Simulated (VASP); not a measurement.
# Rb3Ba at 2 levels of theory: results, times and hardware

The system is a crystal of composition Rb3Ba. A relaxation of cell and atoms at the r²SCAN level (4 atoms, 3×3×3 k mesh) took 11 min in VASP, with 1 MPI rank on an AMD EPYC (Zen 5).

Starting cell: 4 atoms, space group Fm-3m, edges of 7.799 Å, angles of 60°, 83.84 Å³ per atom. Relaxations of cell and atoms, computed with VASP 6.6.1. Settings: no spin polarisation.

| Method | Basis | k mesh | Relaxed volume (Å³/atom) | Gap (eV) | Wall time | Hardware |
| --- | --- | --- | --- | --- | --- | --- |
| LDA | PAW (Ba_sv, Rb_sv), 600 eV | 4×4×4 | 71.29 | none | 7.8 min | 1 MPI rank, Intel Xeon Platinum 8259CL (Cascade Lake) |
| r²SCAN | PAW (Ba_sv, Rb_sv), 550 eV | 3×3×3 | 87.98 | none | 11 min | 1 MPI rank, AMD EPYC (Zen 5) |

No cost ratio is given, since the runs differ in hardware and settings. The time of r²SCAN includes a first relaxation with PBE, which took 42 s.

Each step of the r²SCAN run was launched with `mpirun -np 1 vasp_std > vasp.out`.

Each time is the wall time of a single run on a shared host, where other jobs can slow it. Results belong to these settings; their convergence is not shown here.
